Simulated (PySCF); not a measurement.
# Timings for C5H6N2Se: PBE, PBE0 and more

C5H6N2Se (SMILES C=Cc1n[se]nc1C) has 14 atoms, and is taken here as neutral and with spin multiplicity 1. A TDDFT calculation at the PBE0/def2-SVPD level (229 basis functions) finished in 51 s in PySCF, on 1 thread of an Arm Neoverse V1. Every run below took under five minutes.

Neighbour distances: N–Se 1.76 to 1.77 Å, C–N 1.31 to 1.32 Å, C–C 1.33 to 1.49 Å, C–H 1.08 to 1.09 Å. TDDFT calculations with polarisability, run with PySCF 2.14.0 (with in-house routines). Settings: density fitting. Each one ran with 1 thread of an Arm Neoverse V1.

| Method | Basis | Lowest singlet excitation (eV) | HOMO–LUMO gap (eV) | Wall time | Notes |
| --- | --- | --- | --- | --- | --- |
| PBE | aug-cc-pVDZ (251 functions) | 3.94 | 3.18 | 67 s | 6 singlets and 5 triplets |
| LC-ωPBE | def2-SVPD (229 functions) | 4.79 | 9.35 | 62 s | 6 singlets and 5 triplets; Tamm–Dancoff |
| PBE0 | def2-SVPD (229 functions) | 4.34 | 4.91 | 51 s | 6 singlets and 2 triplets; also fields on a grid |

No ratio to PBE/aug-cc-pVDZ is drawn for LC-ωPBE/def2-SVPD or PBE0/def2-SVPD, since the runs differ in settings.

Each time is the wall time of a single run on a host shared with other jobs, which makes it rough. Results belong to these settings; their convergence is not shown here.
